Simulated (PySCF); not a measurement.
# What OLYP and PBE0 cost for C4H7NOSi

C4H7NOSi (SMILES N[SiH2]c1ccco1) has 14 atoms, and is taken here as neutral and with spin multiplicity 1. An NMR calculation at the PBE0/pcSseg-1 level (161 basis functions) needed 20 s in PySCF, on 1 thread of an Arm Neoverse V1. Every run below took under a minute.

Neighbour distances include: Si–N 1.72 Å, Si–C 1.88 Å, C–O 1.34 to 1.36 Å, C–C 1.36 to 1.41 Å. NMR calculations, computed with PySCF 2.14.0 (with in-house routines). Settings: density fitting. Hardware for each run: 1 thread of an Arm Neoverse V1.
- OLYP (MINI, 46 functions): 8.1 s; mean C shielding 111.3 ppm, mean H shielding 27.01 ppm, HOMO–LUMO gap 4.29 eV
- PBE0 (pcSseg-1, 161 functions; also field gradients): 20 s; mean C shielding 48.1 ppm, mean H shielding 27.05 ppm, HOMO–LUMO gap 6.49 eV

No ratio is drawn from the two times, since the runs differ in settings.

Each time is the wall time of a single run on a host shared with other jobs, which makes it rough. The results hold for the settings shown, and need not be converged.
